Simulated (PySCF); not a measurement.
# The cost of calculations on C5H3F2N

C5H3F2N (SMILES C#CC(F)C(F)C#N) has 11 atoms, and is taken here as neutral and with spin multiplicity 1. A run at the B3LYP/def2-SVP level (127 basis functions) took 7.5 s in PySCF, on 1 thread of an Intel Xeon Platinum 8259CL (Cascade Lake).

Neighbour distances: C–F 1.37 to 1.38 Å, C–N 1.14 Å, C–C 1.20 to 1.55 Å, C–H 1.05 to 1.10 Å. NMR calculation, computed with PySCF 2.14.0 (with in-house routines). Settings: pcSseg-1 (151 functions); density fitting; continuum solvent, water. B97-2 took 18 s on 1 thread of an Intel Xeon Platinum 8259CL (Cascade Lake). Result: mean C shielding 95.3 ppm, mean H shielding 26.79 ppm, HOMO–LUMO gap 7.80 eV.

The geometry is the same as above. Single point, computed with PySCF 2.14.0 (with in-house routines). Settings: def2-SVP (127 functions); density fitting; continuum solvent, water. B3LYP took 7.5 s on 1 thread of an Intel Xeon Platinum 8259CL (Cascade Lake). Result: energy −446.32345 hartree, HOMO–LUMO gap 7.73 eV, dipole 1.96 D.

Each time is the wall time of a single run on a shared host, where other jobs can slow it. Results belong to these settings; their convergence is not shown here.
